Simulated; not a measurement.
What r²SCAN and PBE0 cost for ZnB2Si

ZnB2Si has 4 atoms, and is taken here as neutral and with spin multiplicity 3, which need not be its ground state. A run at the PBE0/def2-TZVPD level (168 basis functions) took 75 s, on 1 thread of an Intel Xeon at 2.5 GHz (Skylake/Cascade Lake).

Neighbour distances: Zn–B 2.00 Å, B–Si 1.88 to 2.04 Å, B–B 1.50 Å. Single point, computed with an electronic-structure code. Settings: def2-TZVPD (168 functions); unrestricted. PBE0 took 75 s on 1 thread of an Intel Xeon at 2.5 GHz (Skylake/Cascade Lake). Result: energy −2117.96628 hartree.

Another geometry was used too. Neighbour distances: Zn–B 2.05 Å, B–Si 1.88 to 1.91 Å, B–B 1.54 Å. Single point, run with an electronic-structure code. Settings: def2-SVP (77 functions); unrestricted; no search from other starts. r²SCAN-D4 took 7.2 s on 1 thread of an Intel Xeon at 2.5 GHz (Skylake/Cascade Lake). Result: energy −2117.93597 hartree.

The PBE0/def2-TZVPD run was launched with:
    dft run input.yaml --threads 1 --pin off --max-ram 2610MiB --events-out events.jsonl --progress --plain --runs-dir runs

Times are wall-clock times, each measured once on a host shared with other jobs, which makes it rough. The times of the program are those of a development build of December 2026. Unless noted, its times include a search for a lower state from other starts. The results hold for the settings shown, and need not be converged.
